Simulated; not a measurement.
# How long does r²SCAN take for C3H12B2N2?

C3H12B2N2 (SMILES BN(C)CCBN) has 19 atoms, and is taken here as neutral and with spin multiplicity 1. A run at the r²SCAN-D4/def2-SVP level (158 basis functions) took 2.3 s, on 4 threads of an Arm Neoverse V1.

Neighbour distances include: C–N 1.44 to 1.45 Å, C–C 1.54 Å, B–N 1.38 Å, B–C 1.59 Å. Single points, run with an electronic-structure code. Each run used 4 threads of an Arm Neoverse V1.
- r²SCAN-D4 (def2-SVP, 158 functions; no search from other starts): 2.3 s; energy −280.42772 hartree
- HF (STO-3G, 47 functions): 0.20 s; energy −275.53022 hartree

No ratio is drawn from the two times, since the runs differ in settings.

The r²SCAN-D4/def2-SVP run was launched with `dft run input.yaml --threads 4 --pin off --max-ram 7830MiB --events-out events.jsonl --progress --plain --runs-dir runs`.

Times are wall-clock times, each measured once on a host shared with other jobs, which makes it rough. The times of the program are those of a development build of December 2026. Unless noted, its times include a search for a lower state from other starts. The results hold for the settings shown, and need not be converged.
